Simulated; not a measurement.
# CH4AlF2N at 2 levels of theory: results, times and hardware

CH4AlF2N (SMILES C[NH][Al]([F])[F]) has 9 atoms, and is taken here as neutral and with spin multiplicity 3, which need not be its ground state. A run at the PBE0/def2-TZVPD level (233 basis functions) took 44 s, on 1 thread of an AMD EPYC (Zen 3). Every run below took under a minute.

Neighbour distances include: Al–F 1.65 to 1.66 Å, Al–N 1.75 Å, C–N 1.45 Å, N–H 1.01 Å. Single point, computed with an electronic-structure code. Settings: def2-TZVPD (233 functions); unrestricted. PBE0 took 44 s on 1 thread of an AMD EPYC (Zen 3). Result: energy −537.11277 hartree.

Another geometry was used too. Neighbour distances include: Al–F 1.64 Å, Al–N 1.77 Å, C–N 1.46 Å, N–H 1.01 Å. Single point, computed with an electronic-structure code. Settings: def2-SVP (94 functions); unrestricted; no search from other starts. r²SCAN-D4 took 13 s on 1 thread of an AMD EPYC (Zen 3). Result: energy −536.90558 hartree.

The PBE0/def2-TZVPD run was launched with `dft run input.yaml --threads 1 --pin off --max-ram 2610MiB --events-out events.jsonl --progress --plain --runs-dir runs`.

Each time is the wall time of a single run on a host shared with other jobs, which makes it rough. The program was a development build of December 2026, and later builds may differ in speed. Unless noted, its times include a search for a lower state from other starts. Results belong to these settings; their convergence is not shown here.
